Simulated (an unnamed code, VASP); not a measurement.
# Timings for LuScP2: PBE, HSE06 and more

The system is a crystal of composition LuScP2. A run at the HSE06 level (4 atoms, 4×4×2 k mesh) finished in 40 min in VASP, with 1 MPI rank on an AMD EPYC 9R14 (Zen 4).

Cell: 4 atoms, space group P4/mmm, edges of 3.835, 3.835 and 5.422 Å, angles of 90°, 19.93 Å³ per atom. Single points with forces and stress, run with VASP 6.6.1. Settings: no spin polarisation.

| Method | Basis | k mesh | Gap (eV) | Pressure (GPa) | Wall time | Hardware | Notes |
| --- | --- | --- | --- | --- | --- | --- | --- |
| PBE | PAW (Lu, P, Sc_sv), 600 eV | 6×6×4 | none | 0.2 | 2.5 min | 1 MPI rank, AMD EPYC (Zen 3) | also fields on a grid |
| r²SCAN | PAW (Lu, P, Sc_sv), 660 eV | 4×4×2 | none | 0.5 | 4.5 min | 1 MPI rank, AMD EPYC (Zen 3) |  |
| HSE06 | PAW (Lu, P, Sc_sv), 520 eV | 4×4×2 | none | 0.4 | 40 min | 1 MPI rank, AMD EPYC 9R14 (Zen 4) |  |

No ratio to PBE is drawn for r²SCAN or HSE06, since the runs differ in hardware or settings. The times of r²SCAN and HSE06 include a first step with PBE, which took 62 s and 23 s.

Starting cell: 4 atoms, space group P4/mmm, edges of 3.834, 3.834 and 5.425 Å, angles of 90°, 19.93 Å³ per atom. Relaxation of cell and atoms, computed with the unnamed code. Settings: plane waves to 500 eV with PAW; a 6×6×4 k mesh; no spin polarisation; r²SCAN. Result: relaxed volume 19.93 Å³/atom, no gap.

Each step of the HSE06 run was launched with `mpirun -np 1 vasp_std > vasp.out`.

Times are wall-clock times, each measured once on a shared host, where other jobs can slow it. The unnamed code was a development build of December 2026. The 4×4×2 mesh is coarse, and a denser one would cost more. The results hold for the settings shown, and need not be converged.
